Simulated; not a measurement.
# What PBE and CCSDT(Q) cost for MoNH

MoNH has 3 atoms, and is taken here as neutral and with spin multiplicity 5, which need not be its ground state. A run at the CCSDT(Q)/def2-TZVPP level (101 basis functions) needed 47 s, on one NVIDIA H100 GPU and 2 threads of an AMD EPYC 7R13 (Zen 3).

Neighbour distances: Mo–N 1.67 Å, N–H 1.01 Å. Single points, run with an electronic-structure code. Settings: unrestricted; core potential.

| Method | Basis | Energy (hartree) | Correlation energy (hartree) | Wall time | Hardware | Notes |
| --- | --- | --- | --- | --- | --- | --- |
| PBE | def2-TZVPP (101 functions) | −123.44310 | – | 11 s | 1 × NVIDIA H100 + 2 threads, AMD EPYC 7R13 (Zen 3) |  |
| r²SCAN | def2-TZVPP (101 functions) | −123.48931 | – | 12 s | 1 × NVIDIA H100 + 2 threads, AMD EPYC 7R13 (Zen 3) |  |
| HF | def2-TZVPP (101 functions) | −122.53762 | – | 6.5 s | 1 thread, AMD EPYC 7R13 (Zen 3) |  |
| B3LYP | def2-TZVPP (101 functions) | −123.49753 | – | 8.5 s | 1 × NVIDIA H100 + 2 threads, AMD EPYC 7R13 (Zen 3) |  |
| PBE0 | def2-TZVPP (101 functions) | −123.40344 | – | 10 s | 1 × NVIDIA H100 + 2 threads, AMD EPYC 7R13 (Zen 3) |  |
| ωB97M-V | def2-TZVPP (101 functions) | −123.35721 | – | 11 s | 1 × NVIDIA H100 + 2 threads, AMD EPYC 7R13 (Zen 3) |  |
| B2PLYP | def2-TZVPP (101 functions) | −123.25454 | – | 6.0 s | 1 × NVIDIA H100 + 2 threads, AMD EPYC 7R13 (Zen 3) | 5 frozen orbitals |
| RPA@PBE | def2-TZVPP (101 functions) | −123.07589 | −0.57899 | 12 s | 1 × NVIDIA H100 + 2 threads, AMD EPYC 7R13 (Zen 3) | 5 frozen orbitals |
| CCSD(T) | def2-TZVPP (101 functions) | −122.90622 | −0.36859 | 28 s | 1 × NVIDIA H100 + 2 threads, AMD EPYC 7R13 (Zen 3) | 5 frozen orbitals |
| CCSD(T) | def2-QZVPP (168 functions) | −122.93163 | −0.38897 | 44 s | 1 × NVIDIA H100 + 2 threads, AMD EPYC 7R13 (Zen 3) | 5 frozen orbitals |
| CCSDT(Q) | def2-TZVPP (101 functions) | −122.91000 | −0.37237 | 47 s | 1 × NVIDIA H100 + 2 threads, AMD EPYC 7R13 (Zen 3) | 5 frozen orbitals |

No ratio to PBE/def2-TZVPP is drawn for the higher levels, because of different settings or searches for a lower state. ⟨S²⟩ of the unrestricted determinant reaches 6.44, against 6.00 for a pure spin state. CCSDT(Q)/def2-TZVPP lies 3.78 millihartree below CCSD(T)/def2-TZVPP. The T1 diagnostic reaches 0.072, so coupled cluster is less dependable here than usual.

The CCSDT(Q)/def2-TZVPP run was launched with `dft run in.yaml --threads 2 --pin off --events-out ev --progress --plain --max-ram 24576MiB --backend cuda --devices 0, --max-vram 18GiB`.

Times are wall-clock times, each measured once on a host shared with other jobs, which makes it rough. Other jobs may have used the GPU too. The program was a development build of December 2026, and later builds may differ in speed. Unless noted, its times include a search for a lower state from other starts. Results belong to these settings; their convergence is not shown here.
